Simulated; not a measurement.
# CHNSe: results and run times by method

CHNSe has 4 atoms, and is taken here as neutral and with spin multiplicity 1. A run at the CCSD(T)/def2-TZVPP level (124 basis functions) needed 51 s, on 2 threads of an Intel Xeon Platinum 8175M (Skylake).

Neighbour distances: N–Se 1.62 Å, C–Se 1.71 Å, C–H 1.09 Å. Single points, computed with an electronic-structure code. Settings: def2-TZVPP (124 functions). Hardware for each run: 2 threads of an Intel Xeon Platinum 8175M (Skylake).

| Method | Energy (hartree) | Correlation energy (hartree) | HOMO–LUMO gap (eV) | Wall time | Notes |
| --- | --- | --- | --- | --- | --- |
| PBE-D4 | −2494.35381 | – | – | 1.9 s |  |
| r²SCAN-D4 | −2494.74462 | – | – | 3.2 s |  |
| B3LYP-D4 | −2494.83497 | – | – | 2.1 s |  |
| PBE0-D4 | −2494.39808 | – | 3.27 | 2.1 s |  |
| ωB97M-V | −2494.61064 | – | – | 6.5 s |  |
| CCSD(T) | −2493.19105 | −0.72977 | – | 51 s | 11 frozen orbitals |

On like hardware and at like settings, r²SCAN-D4 took about 1.7 times as long as PBE-D4, ωB97M-V about 3.5 times and CCSD(T) about 27 times. The T1 diagnostic reaches 0.055, so coupled cluster is less dependable here than usual.

The CCSD(T) run was launched with `dft run in.yaml --threads 2 --pin off --events-out ev --progress --plain --max-ram 4352MiB`.

Each time is the wall time of a single run on a host shared with other jobs, which makes it rough. The times of the program are those of a development build of December 2026. Unless noted, its times include a search for a lower state from other starts. The results hold for the settings shown, and need not be converged.
